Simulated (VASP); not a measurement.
# Timings for ScAu3: PBE and r²SCAN

The system is a crystal of composition ScAu3. A run at the r²SCAN level (4 atoms, 11×11×11 k mesh) finished in 4.9 min in VASP, with 1 MPI rank on an Intel Xeon. Every run below took under ten minutes.

Cell: 4 atoms, space group Fm-3m, edges of 4.687 Å, angles of 60°, 18.21 Å³ per atom. Single points, computed with VASP 6.6.1. Settings: no spin polarisation.

| Method | Basis | k mesh | Gap (eV) | Pressure (GPa) | Wall time | Hardware | Notes |
| --- | --- | --- | --- | --- | --- | --- | --- |
| PBE | PAW (Au, Sc_sv), 520 eV | 6×6×6 | none | 2.5 | 24 s | 1 MPI rank, Intel Xeon Platinum 8488C (Sapphire Rapids) |  |
| r²SCAN | PAW (Au, Sc_sv), 550 eV | 11×11×11 | none | 0.0 | 4.9 min | 1 MPI rank, Intel Xeon | also fields on a grid |

No cost ratio is given, since the runs differ in hardware and settings. The time of r²SCAN includes a first step with PBE, which took 70 s.

Each step of the r²SCAN run was launched with `mpirun -np 1 vasp_std > vasp.out`.

Times are wall-clock times, each measured once on a host shared with other jobs, which makes it rough. The results hold for the settings shown, and need not be converged.
